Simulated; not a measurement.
# Timings for AlH2OBrClF: r²SCANh and B3LYP

AlH2OBrClF has 7 atoms, and is taken here as neutral and with spin multiplicity 1. A geometry optimisation at the B3LYP-D4/def2-SVP level (106 basis functions) finished in 35 s, on 2 threads of an Arm Neoverse V1. Every run below took under a minute.

Neighbour distances at the start include: Al–Br 2.37 Å, Al–Cl 2.09 Å, Al–O 1.69 Å, F–H 0.93 Å. No bond of normal length joins AlHOBrCl and HF, which come within 2.75 Å. Geometry optimisation, run with an electronic-structure code. Settings: def2-SVP (106 functions). B3LYP-D4 took 35 s on 2 threads of an Arm Neoverse V1. Result: energy −3452.66871 hartree, dipole 1.79 D.

Neighbour distances at the start include: Al–Br 2.37 Å, Al–Cl 2.07 Å, Al–O 1.68 Å, F–H 0.93 Å. No bond of normal length joins AlHOBrCl and HF, which come within 2.75 Å. Geometry optimisation, computed with an electronic-structure code. Settings: def2-SVP (106 functions). r²SCANh-D4 took 22 s on 4 threads of an Arm Neoverse V2. Result: energy −3452.45136 hartree, dipole 3.16 D.

The B3LYP-D4 run was launched with `dft run input.yaml --threads 2 --pin off --max-ram 3072MiB --backend cpu --events-out ev --progress --plain --runs-dir out`.

Each time is the wall time of a single run on a host shared with other jobs, which makes it rough. The program was a development build of December 2026, and later builds may differ in speed. Unless noted, its times include a search for a lower state from other starts. Results belong to these settings; their convergence is not shown here.
